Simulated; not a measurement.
C4H12Si at 8 levels of theory: results, times and hardware

C4H12Si has 17 atoms, and is taken here with a charge of +1 and with spin multiplicity 2. A run at the CCSD(T)/def2-TZVPP level (334 basis functions) took 25 s, on one NVIDIA H100 GPU and 2 threads of an AMD EPYC 7R13 (Zen 3). Every run below took under a minute.

Neighbour distances: Si–C 1.88 Å, C–H 1.09 Å. Single points, run with an electronic-structure code. Settings: unrestricted. Each one ran with one NVIDIA H100 GPU and 2 threads of an AMD EPYC 7R13 (Zen 3).

Method     Basis                       Energy (hartree)  Correlation energy (hartree)  Wall time  Notes
PBE-D4     def2-TZVPP (334 functions)  −448.52310        –                             19 s
r²SCAN-D4  def2-TZVPP (334 functions)  −448.77177        –                             23 s
B3LYP-D4   def2-TZVPP (334 functions)  −448.94225        –                             28 s
PBE0-D4    def2-TZVPP (334 functions)  −448.57382        –                             22 s
ωB97M-V    def2-TZVPP (334 functions)  −448.75055        –                             21 s
B2PLYP     def2-TZVPP (334 functions)  −448.59649        –                             41 s       9 frozen orbitals
MP2        def2-QZVPP (658 functions)  −448.03138        −0.86317                      17 s       9 frozen orbitals
CCSD(T)    def2-TZVPP (334 functions)  −448.06827        −0.91724                      25 s       9 frozen orbitals

No ratio to PBE-D4/def2-TZVPP is drawn for the higher levels, because of different settings or searches for a lower state.

The CCSD(T)/def2-TZVPP run was launched with:
    dft run in.yaml --threads 2 --pin off --events-out ev --progress --plain --max-ram 32768MiB --backend cuda --devices 0, --max-vram 18GiB

Times are wall-clock times, each measured once on a shared host, where other jobs can slow it. Other jobs may have used the GPU too. The times of the program are those of a development build of December 2026. Unless noted, its times include a search for a lower state from other starts. Results belong to these settings; their convergence is not shown here.
